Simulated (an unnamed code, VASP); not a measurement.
# LuAsO4: results and run times by method

The system is a crystal of composition LuAsO4. A relaxation of cell and atoms at the r²SCAN+rVV10 level (6 atoms, 6×6×6 k mesh) took 2.3 h in VASP, with 1 MPI rank on an Intel Xeon.

Starting cell: 6 atoms, space group I4mm, edges of 4.647 Å, angles of 113.7°, 113.7° and 101.3°, 12.68 Å³ per atom. Relaxation of cell and atoms, run with VASP 6.6.1. Settings: plane waves to 660 eV with PAW (As, Lu, O); a 6×6×6 k mesh; no spin polarisation. r²SCAN+rVV10 took 2.3 h with 1 MPI rank on an Intel Xeon. Result: relaxed volume 12.80 Å³/atom, no gap.

The time of r²SCAN+rVV10 includes a first relaxation with PBE, which took 64 min.

Starting cell: 12 atoms, space group P1, edges of 4.640, 4.642 and 9.399 Å, angles of 113.2°, 113.8° and 101.8°, 12.80 Å³ per atom. Relaxation of cell and atoms, run with the unnamed code. Further output: fields on a grid. Settings: plane waves to 420 eV with PAW; a 4×4×4 k mesh; no spin polarisation; PBEsol. Result: relaxed volume 13.03 Å³/atom, gap 2.77 eV.

Each step of the r²SCAN+rVV10 run was launched with `mpirun -np 1 vasp_std > vasp.out`.

Each time is the wall time of a single run on a host shared with other jobs, which makes it rough. The unnamed code was a development build of December 2026. Gaps are read on the k mesh, which can miss the band edges. The results hold for the settings shown, and need not be converged.
